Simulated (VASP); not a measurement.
# TbN at 3 levels of theory: results, times and hardware

The system is a crystal of composition TbN. A run at the r²SCAN+U level (2 atoms, 7×7×7 k mesh) took 3.5 min in VASP, with 1 MPI rank on an Intel Xeon Platinum 8559C (Emerald Rapids).

Cell: 2 atoms, space group Fm-3m, edges of 3.488 Å, angles of 60°, 15.01 Å³ per atom. Single points with populations, run with VASP 6.6.1. Settings: spin-polarised.
- PBE+U (plane waves to 600 eV with PAW (N, Tb); 10×10×10 mesh; U = 4 eV on Tb): 3.1 min with 1 MPI rank on an Intel Xeon Platinum 8559C (Emerald Rapids); no gap, pressure −3.7 GPa, net moment 6.13 μB
- PBEsol (plane waves to 520 eV with PAW (N, Tb); 7×7×7 mesh): 72 s with 1 MPI rank on an Intel Xeon 6975P-C (Granite Rapids); no gap, pressure −8.9 GPa, net moment 6.04 μB
- r²SCAN+U (plane waves to 800 eV with PAW (N, Tb); 7×7×7 mesh; U = 4 eV on Tb): 3.5 min with 1 MPI rank on an Intel Xeon Platinum 8559C (Emerald Rapids); gap 0.01 eV, pressure 0.5 GPa, net moment 6.00 μB

No ratio to PBE+U is drawn for r²SCAN+U, since the runs differ in settings. The time of r²SCAN+U includes a first step with PBE, which took 2.3 min.

Each step of the r²SCAN+U run was launched with `mpirun -np 1 vasp_std > vasp.out`.

Each time is the wall time of a single run on a shared host, where other jobs can slow it. Gaps are read on the k mesh, which can miss the band edges. Some runs may not have reached the lowest state. The results hold for the settings shown, and need not be converged.
